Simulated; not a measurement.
# Timings for C6H5Cl: HF and B3LYP

C6H5Cl (SMILES Clc1ccccc1) has 12 atoms, and is taken here as neutral and with spin multiplicity 3, which need not be its ground state. A run at the B3LYP/6-31G* level (119 basis functions) needed 75 s, on 1 thread of an Arm Neoverse V2. Every run below took under five minutes.

Neighbour distances: C–Cl 1.73 Å, C–C 1.39 Å, C–H 1.08 Å. Single points, run with an electronic-structure code. Settings: unrestricted. Each one ran with 1 thread of an Arm Neoverse V2.

| Method | Basis | Energy (hartree) | Wall time |
| --- | --- | --- | --- |
| HF | 3-21G (77 functions) | −685.99932 | 11 s |
| B3LYP | 6-31G* (119 functions) | −691.68467 | 75 s |

No cost ratio is given, since the runs differ in settings. ⟨S²⟩ of the unrestricted determinant reaches 2.35, against 2.00 for a pure spin state.

The B3LYP/6-31G* run was launched with `dft run molecule.yaml --threads 1 --pin off --max-ram 3480MiB --events-out events.jsonl --progress --plain --runs-dir runs`.

Times are wall-clock times, each measured once on a host shared with other jobs, which makes it rough. The program was a development build of December 2026, and later builds may differ in speed. Unless noted, its times include a search for a lower state from other starts. The results hold for the settings shown, and need not be converged.
